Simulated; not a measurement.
# CH2NaOSn at 2 levels of theory: results, times and hardware

CH2NaOSn has 6 atoms, and is taken here with a charge of −1 and with spin multiplicity 1. A run at the r²SCAN-D4/def2-SVPD level (109 basis functions) needed 1.9 s, on 2 threads of an Intel Xeon at 2.7 GHz. Every run below took under ten seconds.

Neighbour distances include: Na–Sn 3.16 Å, Sn–C 2.02 Å, Na–C 2.65 Å, C–O 1.20 Å. Single points, computed with an electronic-structure code. Hardware for each run: 2 threads of an Intel Xeon at 2.7 GHz.

| Method | Basis | Energy (hartree) | Wall time | Notes |
| --- | --- | --- | --- | --- |
| r²SCAN-D4 | def2-SVPD (109 functions) | −490.95638 | 1.9 s | no search from other starts; core potential |
| HF | STO-3G (48 functions) | −6235.24774 | 0.59 s |  |

No ratio is drawn from the two times, since the runs differ in settings.

The r²SCAN-D4/def2-SVPD run was launched with `dft run input.yaml --threads 2 --pin off --max-ram 4350MiB --events-out events.jsonl --progress --plain --runs-dir runs`.

Each time is the wall time of a single run on a host shared with other jobs, which makes it rough. The program was a development build of December 2026, and later builds may differ in speed. Unless noted, its times include a search for a lower state from other starts. The results hold for the settings shown, and need not be converged.
